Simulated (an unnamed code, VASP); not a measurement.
# SnCH2 at 6 levels of theory: results, times and hardware

The system is a slab of composition SnCH2. A run at the HSE06 level (4 atoms, 6×6×1 k mesh) took 73 s in the unnamed code, on 4 threads of an Arm Neoverse V2.

Cell: 4 atoms, edges of 3.576, 3.576 and 30.632 Å, angles of 90°, 90° and 120°. Single points with forces and stress, run with the unnamed code. Settings: no spin polarisation.

| Method | Basis | k mesh | Gap (eV) | Largest force (eV/Å) | Wall time | Hardware | Notes |
| --- | --- | --- | --- | --- | --- | --- | --- |
| PBE | PAW, 420 eV | 12×12×1 | 2.27 | 0.196 | 6.2 s | 4 threads, Arm Neoverse V2 | also bands on a path and fields on a grid |
| r²SCAN | PAW, 500 eV | 6×6×1 | 2.60 | 0.004 | 8.2 s | 4 threads, Arm Neoverse N1 |  |
| HF | PAW, 420 eV | 6×6×1 | 7.06 | 0.335 | 2.1 min | 4 threads, Arm Neoverse V2 | also bands on a path |
| HSE06 | PAW, 420 eV | 6×6×1 | 3.15 | 0.063 | 73 s | 4 threads, Arm Neoverse V2 | also bands on a path |
| HSE06 | PAW, 420 eV | 6×6×1 | 3.15 | 0.063 | 35 s | 1 × NVIDIA H100 + 2 threads, AMD EPYC 7R13 (Zen 3) | also bands on a path and fields on a grid |
| PBE0 | PAW, 420 eV | 6×6×1 | 3.84 | 0.068 | 78 s | 4 threads, Arm Neoverse V2 | also bands on a path and fields on a grid |

With matching settings and hardware, HSE06 (CPU) took about 0.59 times as long as HF. A ratio under one can come from fewer iterations or a quieter host. No ratio to HF is drawn for HSE06 (GPU) or PBE0, since the runs differ in hardware or settings.

The cell is the same as above. Single points with forces and stress, computed with VASP 6.6.1. Settings: plane waves to 520 eV with PAW (C, H, Sn_d); a 6×6×1 k mesh; no spin polarisation.

| Method | Gap (eV) | Largest force (eV/Å) | Hardware | Notes |
| --- | --- | --- | --- | --- |
| PBE | 2.26 | 0.222 | 1 MPI rank, Intel Xeon |  |
| r²SCAN | 2.61 | 0.076 | 1 MPI rank, Intel Xeon 6975P-C (Granite Rapids) |  |
| HSE06 | 3.15 | 0.097 | 1 MPI rank, AMD EPYC (Zen 5) | also fields on a grid |

The gap is 0.89 eV wider with HSE06 than with PBE.

The starting cell is the same as above. Relaxation of the atoms and part of the cell, computed with the unnamed code. Settings: plane waves to 420 eV with PAW; a 6×6×1 k mesh; no spin polarisation. HSE06 took 3.5 min on 4 threads of an Arm Neoverse V2. Result: gap 3.18 eV.

Another structure of this composition, at the start: 4 atoms, edges of 3.605, 3.605 and 30.632 Å, angles of 90°, 90° and 120°. Relaxations of the atoms and part of the cell, computed with the unnamed code. Settings: a 12×12×1 k mesh; no spin polarisation. Each one ran with 4 threads of an Arm Neoverse V2.

| Method | Basis | Gap (eV) | Wall time |
| --- | --- | --- | --- |
| LDA | PAW, 420 eV | 2.38 | 11 s |
| r²SCAN | PAW, 500 eV | 2.60 | 25 s |

No ratio is drawn from the two times, since the runs differ in settings.

The HSE06 (unnamed code, single point, CPU) run was launched with `dft run input.yaml --threads 4 --pin off --max-ram 5529MiB --backend cpu --events-out ev --progress --plain --runs-dir out`.

Times are wall-clock times, each measured once on a shared host, where other jobs can slow it. Other jobs may have used the GPU too. The times of the unnamed code are those of a development build of December 2026. Gaps lie between the cell's highest filled and lowest empty level on the k mesh. Results belong to these settings; their convergence is not shown here.
